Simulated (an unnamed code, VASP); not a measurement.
# Timings for K2BF6: PBE, HSE06 and more

The system is a crystal of composition K2BF6. A run at the HSE06 level (9 atoms, 2×2×2 k mesh) finished in 4.2 min in VASP, with 1 MPI rank on an AMD EPYC (Zen 5).

Cell: 9 atoms, space group Fm-3m, edges of 5.676 Å, angles of 60°, 14.37 Å³ per atom. Single points with forces and stress, run with VASP 6.6.1. Settings: no spin polarisation.
- PBE (plane waves to 600 eV with PAW (B, F, K_sv); 4×4×4 mesh; also fields on a grid): 2.7 min with 1 MPI rank on an Intel Xeon Platinum 8259CL (Cascade Lake); no gap, pressure −2.6 GPa, largest force 0.792 eV/Å
- HSE06 (plane waves to 520 eV with PAW (B, F, K_sv); 2×2×2 mesh; PRECFOCK = Fast): 4.2 min with 1 MPI rank on an AMD EPYC (Zen 5); no gap, pressure −5.4 GPa, largest force 1.295 eV/Å

No cost ratio is given, since the runs differ in hardware and settings. The forces show that the atoms are well away from equilibrium. The time of HSE06 includes a first step with PBE, which took 16 s.

Another cell: 9 atoms, space group Fm-3m, edges of 5.642 Å, angles of 60°, 14.11 Å³ per atom. Single point with forces, stress, bands on a path, DOS, Bader charges, populations and fields on a grid, run with the unnamed code. Settings: plane waves to 500 eV with PAW; a 7×7×7 k mesh; no spin polarisation; started from an earlier run; r²SCAN. Result: no gap, pressure −6.3 GPa, largest force 1.392 eV/Å.

The forces show that the atoms are well away from equilibrium.

Each step of the HSE06 run was launched with `mpirun -np 1 vasp_std > vasp.out`.

Times are wall-clock times, each measured once on a host shared with other jobs, which makes it rough. The unnamed code was a development build of December 2026. The 2×2×2 mesh is coarse, and a denser one would cost more. Results belong to these settings; their convergence is not shown here.
